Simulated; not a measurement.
C3H7GeN: results and run times by method

C3H7GeN (SMILES N=C1C[CH]1[GeH3]) has 12 atoms, and is taken here as neutral and with spin multiplicity 1. A run at the CCSD(T)/def2-TZVPP level (270 basis functions) finished in 3.7 min, on 4 threads of an AMD EPYC 7B13 (Zen 3).

Neighbour distances include: Ge–C 1.95 Å, C–N 1.25 Å, C–C 1.45 to 1.55 Å, Ge–H 1.54 Å. Single points, computed with an electronic-structure code. Each one ran with 4 threads of an AMD EPYC 7B13 (Zen 3).

Method     Basis                       Energy (hartree)  Correlation energy (hartree)  HOMO–LUMO gap (eV)  Dipole (D)  Wall time  Notes
PBE-D4     def2-TZVPP (270 functions)  −2249.74276       –                             4.22                2.08        2.4 s      also forces
r²SCAN-D4  def2-TZVPP (270 functions)  −2250.16463       –                             4.71                2.15        4.4 s      also forces
B3LYP-D4   def2-TZVPP (270 functions)  −2250.34036       –                             6.19                2.19        4.7 s      also forces
PBE0-D4    def2-TZVPP (270 functions)  −2249.81235       –                             6.64                –           3.0 s
ωB97X-V    def2-TZVPP (270 functions)  −2250.03408       –                             11.26               –           7.0 s
B2PLYP     def2-TZVPP (270 functions)  −2249.75027       –                             –                   –           6.0 s      13 frozen orbitals
MP2        def2-QZVPP (527 functions)  −2248.79015       −1.26067                      –                   –           28 s       13 frozen orbitals
CCSD(T)    def2-TZVPP (270 functions)  −2248.50889       −1.02900                      –                   –           3.7 min    13 frozen orbitals

With matching settings and hardware, r²SCAN-D4/def2-TZVPP took about 1.8 times as long as PBE-D4/def2-TZVPP, and B3LYP-D4/def2-TZVPP about 2.0 times. No ratio to PBE-D4/def2-TZVPP is drawn for the other higher levels, since the runs differ in settings.

The CCSD(T)/def2-TZVPP run was launched with:
    dft run in.yaml --threads 4 --pin off --events-out ev --progress --plain --max-ram 10444MiB

Each time is the wall time of a single run on a host shared with other jobs, which makes it rough. The program was a development build of December 2026, and later builds may differ in speed. Unless noted, its times include a search for a lower state from other starts. Results belong to these settings; their convergence is not shown here.
